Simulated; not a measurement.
# BSi15C15 at 3 levels of theory: results, times and hardware

The system is a supercell of composition BSi15C15. A run at the HSE06 level (31 atoms, 1×1×1 shifted k mesh) needed 31 s, on 8 threads of an Arm Neoverse V1, building on an earlier run.

Cell: 31 atoms, edges of 7.586 Å, angles of 109.5°, 10.84 Å³ per atom. Single points with forces, computed with an electronic-structure code. Settings: a 1×1×1 shifted k mesh; spin-polarised; total moment held. Each one ran with 8 threads of an Arm Neoverse V1.

| Method | Basis | Gap (eV) | Largest force (eV/Å) | Net moment (μB) | Wall time | Notes |
| --- | --- | --- | --- | --- | --- | --- |
| PBE | PAW (an earlier set), 550 eV | 0.58 | 0.011 | 1.00 | 7.3 s |  |
| r²SCAN | PAW (an earlier set), 500 eV | 1.00 | 0.174 | 1.00 | 10 s |  |
| HSE06 | PAW (an earlier set), 420 eV | – | 0.158 | – | 31 s | started from an earlier run; also populations, field gradients and analysis of states |

No ratio to PBE is drawn for r²SCAN or HSE06, since the runs differ in settings. At one k point in this cell, the results of HSE06 may be off.

The HSE06 run was launched with `dft run input.yaml --threads 8 --pin off --max-ram 19783MiB --backend cpu --events-out ev --progress --plain --runs-dir out`.

Each time is the wall time of a single run on a host shared with other jobs, which makes it rough. The program was a development build of December 2026, and later builds may differ in speed. With spin, its times can include a search for a lower state. Gaps lie between the cell's highest filled and lowest empty level on the k mesh. The 1×1×1 mesh is coarse, and a denser one would cost more. The results hold for the settings shown, and need not be converged.
